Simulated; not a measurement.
# C2H8NSb: results and run times by method

C2H8NSb (SMILES [CH3][Sb]([CH3])[NH2]) has 12 atoms, and is taken here as neutral and with spin multiplicity 3, which need not be its ground state. A run at the PBE0/def2-TZVPD level (239 basis functions) took 21 s, on 2 threads of an Intel Xeon Platinum 8259CL (Cascade Lake). Every run below took under a minute.

Neighbour distances: Sb–N 2.08 Å, C–Sb 2.18 to 2.20 Å, N–H 1.02 Å, C–H 1.10 Å. Single point, computed with an electronic-structure code. Settings: def2-TZVPD (239 functions); unrestricted; core potential. PBE0 took 21 s on 2 threads of an Intel Xeon Platinum 8259CL (Cascade Lake). Result: energy −375.76872 hartree.

Another geometry was used too. Neighbour distances: Sb–N 2.04 Å, C–Sb 2.16 to 2.18 Å, N–H 1.01 Å, C–H 1.08 to 1.09 Å. Single point, computed with an electronic-structure code. Settings: def2-SVP (108 functions); unrestricted; no search from other starts; core potential. r²SCAN-D4 took 6.0 s on 2 threads of an Intel Xeon Platinum 8259CL (Cascade Lake). Result: energy −375.75462 hartree.

The PBE0/def2-TZVPD run was launched with `dft run input.yaml --threads 2 --pin off --max-ram 4350MiB --events-out events.jsonl --progress --plain --runs-dir runs`.

Times are wall-clock times, each measured once on a shared host, where other jobs can slow it. The times of the program are those of a development build of December 2026. Unless noted, its times include a search for a lower state from other starts. The results hold for the settings shown, and need not be converged.
